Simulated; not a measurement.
# What HF and r²SCAN cost for CClSi2

CClSi2 (SMILES [C]#[Si][Si]Cl) has 4 atoms, and is taken here as neutral and with spin multiplicity 2. A run at the r²SCAN-D4/def2-SVP level (68 basis functions) finished in 6.3 s, on 1 thread of an Arm Neoverse V1.

Neighbour distances: Si–Cl 2.12 Å, Si–Si 2.26 Å, Si–C 1.73 Å. Single points, run with an electronic-structure code. Settings: unrestricted. Each one ran with 1 thread of an Arm Neoverse V1.
- r²SCAN-D4 (def2-SVP, 68 functions; no search from other starts): 6.3 s; energy −1076.62116 hartree
- HF (STO-3G, 32 functions): 2.0 s; energy −1062.99753 hartree

No cost ratio is given, since the runs differ in settings. ⟨S²⟩ of the unrestricted determinant reaches 2.33, against 0.75 for a pure spin state.

The r²SCAN-D4/def2-SVP run was launched with `dft run input.yaml --threads 1 --pin off --max-ram 2610MiB --events-out events.jsonl --progress --plain --runs-dir runs`.

Times are wall-clock times, each measured once on a host shared with other jobs, which makes it rough. The program was a development build of December 2026, and later builds may differ in speed. Unless noted, its times include a search for a lower state from other starts. Results belong to these settings; their convergence is not shown here.
